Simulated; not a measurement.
# The cost of calculations on Ni2H2

Ni2H2 has 4 atoms, and is taken here with a charge of −1 and with spin multiplicity 2. A run at the CCSD(T)/def2-TZVPD level (114 basis functions) finished in 1.9 min, on 4 threads of an Arm Neoverse V1, building on an earlier run. Every run below took under five minutes.

Neighbour distances: Ni–Ni 2.31 Å, Ni–H 1.57 to 1.62 Å. Single points, run with an electronic-structure code. Settings: unrestricted. Hardware for each run: 4 threads of an Arm Neoverse V1.

| Method | Basis | Energy (hartree) | Correlation energy (hartree) | Wall time | Notes |
| --- | --- | --- | --- | --- | --- |
| LDA | def2-TZVPD (114 functions) | −3012.58032 | – | 2.9 s | no search from other starts; started from an earlier run |
| PBE-D4 | def2-TZVPD (114 functions) | −3017.42179 | – | 6.0 s | no search from other starts; started from an earlier run |
| B97M-V | def2-TZVPD (114 functions) | −3017.22167 | – | 21 s | no search from other starts; started from an earlier run |
| r²SCAN-D4 | def2-TZVPD (114 functions) | −3017.83720 | – | 14 s | no search from other starts; started from an earlier run |
| HF | STO-3G (38 functions) | −2981.47227 | – | 0.65 s | no search from other starts |
| PBE0-D4 | def2-TZVPD (114 functions) | −3017.37072 | – | 75 s | started from an earlier run |
| ωB97M-V | def2-TZVPD (114 functions) | −3017.66676 | – | 35 s | no search from other starts; started from an earlier run |
| PBE-QIDH | def2-TZVPD (114 functions) | −3016.99306 | – | 31 s | 10 frozen orbitals; no search from other starts; started from an earlier run |
| RPA@PBE | def2-TZVPD (114 functions) | −3016.36644 | −1.98683 | 5.5 s | 10 frozen orbitals; no search from other starts; started from an earlier run |
| CCSD(T) | def2-TZVPD (114 functions) | −3015.97158 | −1.22914 | 1.9 min | 10 frozen orbitals; no search from other starts; started from an earlier run |

No ratio to PBE-D4/def2-TZVPD is drawn for the higher levels, because of different settings or a start from an earlier run. The highest filled level lies above zero in at least one run, where the extra charge is then held only by the finite basis. ⟨S²⟩ of the unrestricted determinant reaches 3.93, against 0.75 for a pure spin state.

The CCSD(T)/def2-TZVPD run was launched with `dft run in.yaml --threads 4 --pin off --events-out ev --progress --plain --max-ram 3916MiB`.

Each time is the wall time of a single run on a shared host, where other jobs can slow it. The times of the program are those of a development build of December 2026. Unless noted, its times include a search for a lower state from other starts. The results hold for the settings shown, and need not be converged.
